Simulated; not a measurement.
HfSiN5H13: results and run times by method

HfSiN5H13 has 20 atoms, and is taken here as neutral and with spin multiplicity 1. A run at the CCSD(T)/def2-TZVPP level finished in 27 s, on one NVIDIA H100 GPU and 4 threads of an AMD EPYC 7R13 (Zen 3). Every run below took under a minute.

Neighbour distances include: Hf–Si 3.56 Å, Hf–N 2.06 to 2.51 Å, Si–N 1.79 Å, Si–H 1.48 to 1.50 Å. Single points, computed with an electronic-structure code. Settings: def2-TZVPP; core potential. Each one ran with one NVIDIA H100 GPU and 4 threads of an AMD EPYC 7R13 (Zen 3).

Method     Energy (hartree)  Dipole (D)  Wall time  Notes
PBE-D4     −618.96537        1.69        6.8 s      also forces
r²SCAN-D4  −619.27666        1.83        6.7 s      also forces
B3LYP-D4   −619.50990        1.91        4.9 s      also forces
PBE0-D4    −618.97823        1.90        7.3 s      also forces
ωB97M-V    −619.20716        2.01        8.4 s      also forces
PBE-QIDH   −618.77044        –           7.2 s
MP2        −618.13190        –           4.5 s
CCSD(T)    −618.24810        –           27 s

No ratio to PBE-D4 is drawn for the higher levels, because of different settings or a GPU on a shared host.

Times are wall-clock times, each measured once on a host shared with other jobs, which makes it rough. Other jobs may have used the GPU too. The program was a development build of December 2026, and later builds may differ in speed. Unless noted, its times include a search for a lower state from other starts. The results hold for the settings shown, and need not be converged.
